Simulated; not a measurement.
What r²SCAN and CCSD(T) cost for C5H4NOP

C5H4NOP (SMILES O=Cc1ccncp1) has 12 atoms, and is taken here as neutral and with spin multiplicity 1. A run at the CCSD(T)/def2-SVP level (136 basis functions) finished in 23 s, on 4 threads of an Arm Neoverse V1.

Neighbour distances include: C–P 1.76 to 1.77 Å, C–O 1.22 Å, C–N 1.33 to 1.35 Å, C–C 1.40 to 1.50 Å. Single points, computed with an electronic-structure code. Each run used 4 threads of an Arm Neoverse V1.

Method   Basis                       Energy (hartree)  Correlation energy (hartree)  Wall time  Notes
MP2      def2-TZVPP (315 functions)  −663.15465        −1.35024                      10 s       12 frozen orbitals
CCSD(T)  def2-SVP (136 functions)    −662.50914        −1.18730                      23 s       12 frozen orbitals

No ratio is drawn from the two times, since the runs differ in settings.

Another geometry was used too. Neighbour distances include: C–P 1.76 Å, C–O 1.20 Å, C–N 1.31 to 1.32 Å, C–C 1.38 to 1.46 Å. Single point, computed with an electronic-structure code. Settings: def2-SVP (136 functions); no search from other starts. r²SCAN-D4 took 1.9 s on 4 threads of an Arm Neoverse V1. Result: energy −663.68223 hartree.

The CCSD(T)/def2-SVP run was launched with:
    dft run input.yaml --threads 4 --pin off --max-ram 7830MiB --events-out events.jsonl --progress --plain --runs-dir runs

Each time is the wall time of a single run on a host shared with other jobs, which makes it rough. The program was a development build of December 2026, and later builds may differ in speed. Unless noted, its times include a search for a lower state from other starts. Results belong to these settings; their convergence is not shown here.
